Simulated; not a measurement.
# CH3FGe: results and run times by method

CH3FGe has 6 atoms, and is taken here as neutral and with spin multiplicity 1. A run at the r²SCAN-D4/def2-SVP level (75 basis functions) took 1.6 s, on 2 threads of an Intel Xeon at 2.5 GHz (Skylake/Cascade Lake). Every run below took under ten seconds.

Neighbour distances: Ge–C 1.83 Å, F–H 0.96 Å, C–H 1.09 Å. No bond of normal length joins CH2Ge and HF, which come within 1.69 Å. Single points, computed with an electronic-structure code. Each one ran with 2 threads of an Intel Xeon at 2.5 GHz (Skylake/Cascade Lake).
- r²SCAN-D4 (def2-SVP, 75 functions; no search from other starts): 1.6 s; energy −2216.23876 hartree
- HF (STO-3G, 31 functions): 0.29 s; energy −2188.76251 hartree

No ratio is drawn from the two times, since the runs differ in settings.

The r²SCAN-D4/def2-SVP run was launched with `dft run input.yaml --threads 2 --pin off --max-ram 4350MiB --events-out events.jsonl --progress --plain --runs-dir runs`.

Times are wall-clock times, each measured once on a host shared with other jobs, which makes it rough. The program was a development build of December 2026, and later builds may differ in speed. Unless noted, its times include a search for a lower state from other starts. The results hold for the settings shown, and need not be converged.
